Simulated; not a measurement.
# As2: results and run times by method

As2 has 2 atoms, and is taken here with a charge of +1 and with spin multiplicity 4, which need not be its ground state. A run at the CCSDT(Q)/cc-pVTZ level (86 basis functions) took 5.6 min, on 1 thread of an Intel Xeon at 2.5 GHz.

Neighbour distances: As–As 2.19 Å. Single points, computed with an electronic-structure code.

| Method | Basis | Energy (hartree) | Correlation energy (hartree) | Wall time | Hardware | Notes |
| --- | --- | --- | --- | --- | --- | --- |
| PBE | cc-pVTZ (86 functions) | −4470.75390 | – | 36 s | 1 thread, Intel Xeon at 2.5 GHz | unrestricted |
| revPBE | cc-pVTZ (86 functions) | −4471.07402 | – | 35 s | 1 thread, Intel Xeon at 2.5 GHz | unrestricted |
| r²SCAN | cc-pVTZ (86 functions) | −4471.40114 | – | 79 s | 1 thread, Intel Xeon at 2.5 GHz | unrestricted |
| HF | cc-pVTZ (86 functions) | −4468.15359 | – | 62 s | 1 thread, Intel Xeon at 2.5 GHz | unrestricted |
| B3LYP | cc-pVTZ (86 functions) | −4471.50575 | – | 18 s | 1 thread, Intel Xeon at 2.5 GHz | unrestricted |
| PBE0 | cc-pVTZ (86 functions) | −4470.88252 | – | 19 s | 1 thread, Intel Xeon at 2.5 GHz | unrestricted |
| ωB97M-V | cc-pVTZ (86 functions) | −4471.18279 | – | 45 s | 1 thread, Intel Xeon at 2.5 GHz | unrestricted |
| B2PLYP | cc-pVTZ (86 functions) | −4470.60233 | – | 24 s | 1 thread, Intel Xeon at 2.5 GHz | 28 frozen orbitals; unrestricted |
| MP2 | STO-3G (36 functions) | −4418.34030 | −0.02897 | 18 s | 1 thread, Intel Xeon at 2.5 GHz | 28 frozen orbitals; unrestricted; also forces |
| SC-NEVPT2(7,7) | 6-31G (58 functions) | −4467.44077 | – | 5.5 s | 1 thread, Intel Xeon at 2.5 GHz | frozen core; restricted open-shell; no search from other starts |
| CCSD(T) | def2-TZVPP (96 functions) | −4468.26659 | −0.20727 | 36 s | 1 thread, AMD EPYC 7R13 (Zen 3) | 28 frozen orbitals; restricted open-shell |
| CCSD(T) | def2-QZVPP (178 functions) | −4468.36870 | −0.21881 | 21 min | 1 thread, Arm Neoverse V1 | 28 frozen orbitals; restricted open-shell |
| CCSDT(Q) | cc-pVTZ (86 functions) | −4468.35314 | −0.19955 | 5.6 min | 1 thread, Intel Xeon at 2.5 GHz | 28 frozen orbitals; unrestricted |

No ratio to PBE/cc-pVTZ is drawn for the higher levels, because of different hardware or settings or searches for a lower state. A busy host probably lengthened several of these runs.

Another geometry was used too. Neighbour distances: As–As 2.28 Å. Single points, run with an electronic-structure code. Settings: cc-pVDZ (54 functions); unrestricted.

| Method | Energy (hartree) | Correlation energy (hartree) | Wall time | Hardware | Notes |
| --- | --- | --- | --- | --- | --- |
| PBE | −4470.62802 | – | 5.5 s | 1 thread, AMD EPYC 7R13 (Zen 3) |  |
| CCSDTQ | −4468.17977 | −0.16256 | 13 s | 1 × NVIDIA H100 + 2 threads, AMD EPYC 7R13 (Zen 3) | 28 frozen orbitals |

No ratio is drawn from the two times, since the runs differ in hardware.

The CCSDT(Q)/cc-pVTZ run was launched with `dft run in.yaml --threads 1 --pin off --events-out ev --progress --plain --max-ram 2393MiB`.

Times are wall-clock times, each measured once on a shared host, where other jobs can slow it. Other jobs may have used the GPU too. The program was a development build of December 2026, and later builds may differ in speed. Unless noted, its times include a search for a lower state from other starts. The results hold for the settings shown, and need not be converged.
